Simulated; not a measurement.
# What PBE and HSE06 cost for Ga15N16

The system is a supercell of composition Ga15N16 with a charge of −1 per cell. A run at the HSE06 level (31 atoms, 1×1×1 shifted k mesh) needed 50 s, on one NVIDIA H100 GPU and 2 threads of an AMD EPYC 7R13 (Zen 3), building on an earlier run. Every run below took under a minute.

Cell: 31 atoms, edges of 6.437, 6.437 and 10.487 Å, angles of 90°, 90° and 120°, 12.14 Å³ per atom. Single points with forces, computed with an electronic-structure code. Settings: a 1×1×1 shifted k mesh; spin-polarised; total moment held. Hardware for each run: one NVIDIA H100 GPU and 2 threads of an AMD EPYC 7R13 (Zen 3).

| Method | Basis | Gap (eV) | Largest force (eV/Å) | Net moment (μB) | Wall time | Notes |
| --- | --- | --- | --- | --- | --- | --- |
| PBE | PAW (an earlier set), 550 eV | 0.68 | 0.012 | 2.00 | 11 s |  |
| r²SCAN | PAW (an earlier set), 500 eV | 0.86 | 0.270 | 2.00 | 9.2 s |  |
| HSE06 | PAW (an earlier set), 420 eV | 1.54 | 0.378 | 2.00 | 50 s | started from an earlier run; also populations, field gradients and analysis of states |

No ratio to PBE is drawn for r²SCAN or HSE06, since the runs differ in settings. At one k point in this cell, the results of HSE06 may be off.

Times are wall-clock times, each measured once on a shared host, where other jobs can slow it. Other jobs may have used the GPU too. The times of the program are those of a development build of December 2026. With spin, its times can include a search for a lower state. Gaps lie between the cell's highest filled and lowest empty level on the k mesh. The 1×1×1 mesh is coarse, and a denser one would cost more. The results hold for the settings shown, and need not be converged.
